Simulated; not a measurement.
# C4H7NS: results and run times by method

C4H7NS (SMILES C=CC=C(N)S) has 13 atoms, and is taken here as neutral and with spin multiplicity 1. A run at the CCSD(T)/def2-SVP level (123 basis functions) took 29 s, on 2 threads of an Arm Neoverse V1. Every run below took under a minute.

Neighbour distances include: C–S 1.78 Å, C–N 1.39 Å, C–C 1.36 to 1.45 Å, S–H 1.37 Å. Single points, run with an electronic-structure code. Hardware for each run: 2 threads of an Arm Neoverse V1.

| Method | Basis | Energy (hartree) | Correlation energy (hartree) | Wall time | Notes |
| --- | --- | --- | --- | --- | --- |
| MP2 | def2-TZVPP (295 functions) | −608.61238 | −1.03944 | 13 s | 10 frozen orbitals |
| CCSD(T) | def2-SVP (123 functions) | −608.12992 | −0.93080 | 29 s | 10 frozen orbitals |

No cost ratio is given, since the runs differ in settings.

Another geometry was used too. Neighbour distances include: C–S 1.78 Å, C–N 1.39 Å, C–C 1.33 to 1.44 Å, S–H 1.33 Å. Single point, run with an electronic-structure code. Settings: def2-SVP (123 functions); no search from other starts. r²SCAN-D4 took 3.6 s on 2 threads of an Arm Neoverse V1. Result: energy −609.11103 hartree, HOMO–LUMO gap 3.79 eV.

The CCSD(T)/def2-SVP run was launched with `dft run input.yaml --threads 2 --pin off --max-ram 5220MiB --events-out events.jsonl --progress --plain --runs-dir runs`.

Times are wall-clock times, each measured once on a host shared with other jobs, which makes it rough. The program was a development build of December 2026, and later builds may differ in speed. Unless noted, its times include a search for a lower state from other starts. The results hold for the settings shown, and need not be converged.
